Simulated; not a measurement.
# The cost of calculations on InSiO2Cl

InSiO2Cl has 5 atoms, and is taken here as neutral and with spin multiplicity 1. A run at the r²SCAN-D4/def2-SVP level (90 basis functions) took 6.9 s, on 1 thread of an AMD EPYC (Zen 3).

Neighbour distances: In–Cl 2.76 Å, In–O 2.38 Å, Si–Cl 2.15 Å, Si–O 1.50 to 1.54 Å. Single points, computed with an electronic-structure code. Hardware for each run: 1 thread of an AMD EPYC (Zen 3).
- r²SCAN-D4 (def2-SVP, 90 functions; no search from other starts; core potential): 6.9 s; energy −1090.01130 hartree, HOMO–LUMO gap 4.09 eV
- HF (STO-3G, 55 functions): 2.5 s; energy −6570.73462 hartree

No cost ratio is given, since the runs differ in settings.

The r²SCAN-D4/def2-SVP run was launched with `dft run input.yaml --threads 1 --pin off --max-ram 2610MiB --events-out events.jsonl --progress --plain --runs-dir runs`.

Each time is the wall time of a single run on a shared host, where other jobs can slow it. The times of the program are those of a development build of December 2026. Unless noted, its times include a search for a lower state from other starts. Results belong to these settings; their convergence is not shown here.
